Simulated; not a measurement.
# PNHO: results and run times by method

PNHO (SMILES O=[N+]=P) has 4 atoms, and is taken here with a charge of +1 and with spin multiplicity 1. A run at the CCSD(T)/def2-TZVPP level (118 basis functions) took 16 s, on 1 thread of an Intel Xeon at 2.5 GHz (Skylake/Cascade Lake).

Neighbour distances: P–N 1.53 Å, N–O 1.15 Å, P–H 1.42 Å. Single points, run with an electronic-structure code. Hardware for each run: 1 thread of an Intel Xeon at 2.5 GHz (Skylake/Cascade Lake).

| Method | Basis | Energy (hartree) | Wall time | Notes |
| --- | --- | --- | --- | --- |
| r²SCAN-D4 | def2-SVP (51 functions) | −471.21179 | 1.6 s | no search from other starts |
| HF | STO-3G (20 functions) | −464.73348 | 0.31 s |  |

No ratio is drawn from the two times, since the runs differ in settings.

Another geometry was used too. Neighbour distances: P–N 1.59 Å, N–O 1.13 Å, P–H 1.44 Å. Single point, computed with an electronic-structure code. Settings: def2-TZVPP (118 functions). CCSD(T) (7 frozen orbitals) took 16 s on 1 thread of an Intel Xeon at 2.5 GHz (Skylake/Cascade Lake). Result: energy −470.89137 hartree, correlation energy −0.61989 hartree.

The CCSD(T)/def2-TZVPP run was launched with `dft run input.yaml --threads 1 --pin off --max-ram 2610MiB --events-out events.jsonl --progress --plain --runs-dir runs`.

Each time is the wall time of a single run on a shared host, where other jobs can slow it. The times of the program are those of a development build of December 2026. Unless noted, its times include a search for a lower state from other starts. The results hold for the settings shown, and need not be converged.
